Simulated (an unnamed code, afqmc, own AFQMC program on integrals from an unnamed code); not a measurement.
How long does CCSDT(Q) take for SiH2O?

SiH2O has 4 atoms, and is taken here as neutral and with spin multiplicity 3, which need not be its ground state. A run at the CCSDT(Q)/cc-pVTZ level (92 basis functions) needed 16 s in the unnamed code, on one NVIDIA H100 GPU and 2 threads of an AMD EPYC 7R13 (Zen 3).

Neighbour distances: Si–O 1.68 Å, Si–H 1.47 Å. Single points, computed with the unnamed code.

Method          Basis                        Energy (hartree)  Correlation energy (hartree)  Wall time  Hardware                                            Notes
PBE             cc-pVTZ (92 functions)       −365.59500        –                             1.4 s      1 × NVIDIA H100 + 2 threads, AMD EPYC 7R13 (Zen 3)  unrestricted
r²SCAN          cc-pVTZ (92 functions)       −365.76805        –                             1.4 s      1 × NVIDIA H100 + 2 threads, AMD EPYC 7R13 (Zen 3)  unrestricted
HF              cc-pVTZ (92 functions)       −364.91037        –                             2.5 s      1 thread, AMD EPYC 7R13 (Zen 3)                     unrestricted
B3LYP           cc-pVTZ (92 functions)       −365.84995        –                             1.3 s      1 × NVIDIA H100 + 2 threads, AMD EPYC 7R13 (Zen 3)  unrestricted
PBE0            cc-pVTZ (92 functions)       −365.62249        –                             1.3 s      1 × NVIDIA H100 + 2 threads, AMD EPYC 7R13 (Zen 3)  unrestricted
ωB97M-V         cc-pVTZ (92 functions)       −365.77423        –                             1.9 s      1 × NVIDIA H100 + 2 threads, AMD EPYC 7R13 (Zen 3)  unrestricted
B2PLYP          cc-pVTZ (92 functions)       −365.65396        –                             1.2 s      1 × NVIDIA H100 + 2 threads, AMD EPYC 7R13 (Zen 3)  6 frozen orbitals; unrestricted
MP2             def2-QZVPP (187 functions)   −365.24412        −0.31830                      17 s       1 thread, Intel Xeon 6975P-C (Granite Rapids)       6 frozen orbitals; unrestricted
RPA@PBE         cc-pVTZ (92 functions)       −365.42394        −0.55578                      2.4 s      1 × NVIDIA H100 + 2 threads, AMD EPYC 7R13 (Zen 3)  6 frozen orbitals; unrestricted
SC-NEVPT2(6,4)  6-31G* (38 functions)        −365.04320        –                             2.6 s      1 thread, Arm Neoverse V1                           frozen core; restricted open-shell
CCSD(T)         cc-pVTZ (92 functions)       −365.24646        −0.33608                      3.5 s      1 × NVIDIA H100 + 2 threads, AMD EPYC 7R13 (Zen 3)  6 frozen orbitals; unrestricted
CCSD(T)         def2-QZVPPD (208 functions)  −365.28573        −0.35971                      9.5 s      1 × NVIDIA H100 + 1 thread, AMD EPYC 7R13 (Zen 3)   6 frozen orbitals; unrestricted
CCSDT           STO-3G (16 functions)        −360.56547        −0.07472                      1.1 s      1 thread, Arm Neoverse V1                           6 frozen orbitals; restricted open-shell; density fitting; also forces
CCSDT(Q)        cc-pVTZ (92 functions)       −365.24823        −0.33786                      16 s       1 × NVIDIA H100 + 2 threads, AMD EPYC 7R13 (Zen 3)  6 frozen orbitals; unrestricted

No ratio to PBE/cc-pVTZ is drawn for the higher levels, because of different hardware or settings or searches for a lower state. CCSDT(Q)/cc-pVTZ lies 1.77 millihartree below CCSD(T)/cc-pVTZ.

The geometry is the same as above. Single points, run with afqmc (an in-house AFQMC program). Settings: unrestricted; 12 correlated electrons; integrals made beforehand.

Method    Basis                       Energy (hartree)  Hardware                                            Notes
AFQMC/HF  cc-pVDZ (42 functions)      −365.12667        1 thread, Arm Neoverse V2                           phaseless, with the HF trial state; statistical error 1.86 millihartree
AFQMC/HF  aug-cc-pVDZ (68 functions)  −365.15869        1 × NVIDIA H100 + 2 threads, AMD EPYC 7R13 (Zen 3)  phaseless, with the HF trial state; statistical error 1.05 millihartree

The CCSDT(Q)/cc-pVTZ run was launched with:
    dft run in.yaml --threads 2 --pin off --events-out ev --progress --plain --max-ram 16896MiB --backend cuda --devices 0, --max-vram 18GiB

Times are wall-clock times, each measured once on a host shared with other jobs, which makes it rough. Other jobs may have used the GPU too. The times of the unnamed code are those of a development build of December 2026. Unless noted, its times include a search for a lower state from other starts. Results belong to these settings; their convergence is not shown here.
